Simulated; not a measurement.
# The cost of calculations on LiAlPN2H

LiAlPN2H has 6 atoms, and is taken here as neutral and with spin multiplicity 1. A run at the CCSD(T)/def2-TZVP level (156 basis functions) took 15 s, on 2 threads of an Intel Xeon at 2.6 GHz (Ice Lake). Every run below took under a minute.

Neighbour distances include: Al–P 2.61 Å, P–N 1.59 to 1.66 Å, Al–N 1.95 to 2.03 Å, Li–Al 2.74 Å. Single points, run with an electronic-structure code. Hardware for each run: 2 threads of an Intel Xeon at 2.6 GHz (Ice Lake).
- PBE0 (def2-TZVPD, 186 functions; also forces): 4.5 s; energy −701.15044 hartree, HOMO–LUMO gap 3.02 eV, dipole 3.84 D
- CCSD(T) (def2-TZVP, 156 functions; 12 frozen orbitals): 15 s; energy −700.41289 hartree, correlation energy −0.70465 hartree

No cost ratio is given, since the runs differ in settings.

Another geometry was used too. Neighbour distances include: Al–P 2.54 Å, P–N 1.57 to 1.69 Å, Al–N 1.91 to 1.94 Å, Li–Al 2.48 Å. Single point, run with an electronic-structure code. Settings: def2-SVP (78 functions); no search from other starts. r²SCAN-D4 took 1.3 s on 2 threads of an Intel Xeon at 2.6 GHz (Ice Lake). Result: energy −701.06910 hartree.

The CCSD(T)/def2-TZVP run was launched with `dft run input.yaml --threads 2 --pin off --max-ram 4350MiB --events-out events.jsonl --progress --plain --runs-dir runs`.

Each time is the wall time of a single run on a shared host, where other jobs can slow it. The times of the program are those of a development build of December 2026. Unless noted, its times include a search for a lower state from other starts. The results hold for the settings shown, and need not be converged.
